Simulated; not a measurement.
# C2H4ClSi: results and run times by method

C2H4ClSi has 8 atoms, and is taken here with a charge of +1 and with spin multiplicity 1. A run at the CCSD(T)/def2-TZVPP level (202 basis functions) took 23 s, on 2 threads of an AMD EPYC 9B45 (Zen 5).

Neighbour distances include: Si–Cl 2.33 Å, C–Cl 1.61 Å, Si–C 1.68 Å, Cl–H 1.41 Å. Single points, run with an electronic-structure code. Settings: def2-TZVPP (202 functions). Each one ran with 2 threads of an AMD EPYC 9B45 (Zen 5).
- PBE-D4: 0.90 s; energy −827.28085 hartree
- r²SCAN-D4: 1.6 s; energy −827.60014 hartree
- B3LYP-D4: 1.2 s; energy −827.75013 hartree
- PBE0-D4: 1.3 s; energy −827.32993 hartree, HOMO–LUMO gap 3.43 eV
- ωB97M-V: 3.3 s; energy −827.61074 hartree
- CCSD(T) (12 frozen orbitals): 23 s; energy −826.58740 hartree, correlation energy −0.71207 hartree

On like hardware and at like settings, ωB97M-V took about 2.1 times as long as r²SCAN-D4, and CCSD(T) about 15 times.

The CCSD(T) run was launched with `dft run in.yaml --threads 2 --pin off --events-out ev --progress --plain --max-ram 4352MiB`.

Each time is the wall time of a single run on a host shared with other jobs, which makes it rough. The times of the program are those of a development build of December 2026. Unless noted, its times include a search for a lower state from other starts. Results belong to these settings; their convergence is not shown here.
